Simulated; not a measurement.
# Timings for BeSnSiH6S: PBE0, CCSD(T) and more

BeSnSiH6S has 10 atoms, and is taken here as neutral and with spin multiplicity 1. A run at the CCSD(T)/def2-SVP level (101 basis functions) took 10 s, on 2 threads of an Arm Neoverse V1. Every run below took under a minute.

Neighbour distances include: Sn–S 2.72 Å, Be–Sn 2.83 Å, Si–S 2.20 Å, Be–S 2.10 Å. Single points, run with an electronic-structure code. Settings: core potential. Each run used 2 threads of an Arm Neoverse V1.
- PBE0 (def2-TZVPD, 221 functions; also forces): 12 s; energy −920.12117 hartree, HOMO–LUMO gap 5.31 eV, dipole 2.48 D
- MP2 (def2-TZVPP, 237 functions; 14 frozen orbitals): 7.8 s; energy −918.73297 hartree, correlation energy −0.71652 hartree
- CCSD(T) (def2-SVP, 101 functions; 14 frozen orbitals): 10 s; energy −918.20677 hartree, correlation energy −0.45716 hartree

No ratio to PBE0/def2-TZVPD is drawn for MP2/def2-TZVPP or CCSD(T)/def2-SVP, since the runs differ in settings.

The CCSD(T)/def2-SVP run was launched with `dft run input.yaml --threads 2 --pin off --max-ram 4350MiB --events-out events.jsonl --progress --plain --runs-dir runs`.

Times are wall-clock times, each measured once on a host shared with other jobs, which makes it rough. The program was a development build of December 2026, and later builds may differ in speed. Unless noted, its times include a search for a lower state from other starts. Results belong to these settings; their convergence is not shown here.
